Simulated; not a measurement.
# What PBE and r²SCAN cost for Y4CTe2

The system is a crystal of composition Y4CTe2. A run at the r²SCAN level (7 atoms, 12×12×12 k mesh) needed 16 min, on 1 thread of an Intel Xeon at 2.5 GHz (Skylake/Cascade Lake).

Cell: 7 atoms, space group I4/mmm, edges of 8.626 Å, angles of 148.2°, 148.2° and 45.6°, 25.40 Å³ per atom. Single points with forces, stress, bands on a path, DOS, Bader charges and populations, computed with an electronic-structure code. Settings: a 12×12×12 k mesh; no spin polarisation. Hardware for each run: 1 thread of an Intel Xeon at 2.5 GHz (Skylake/Cascade Lake).
- PBE (plane waves to 420 eV with PAW; also fields on a grid): 8.5 min; no gap, pressure 0.0 GPa, largest force 0.000 eV/Å
- r²SCAN (plane waves to 500 eV with PAW): 16 min; no gap, pressure −0.3 GPa, largest force 0.033 eV/Å

No ratio is drawn from the two times, since the runs differ in settings.

The r²SCAN run was launched with `dft run input.yaml --threads 1 --pin off --max-ram 2560MiB --backend cpu --events-out ev --progress --plain --runs-dir out`.

Times are wall-clock times, each measured once on a shared host, where other jobs can slow it. The times of the program are those of a development build of December 2026. The results hold for the settings shown, and need not be converged.
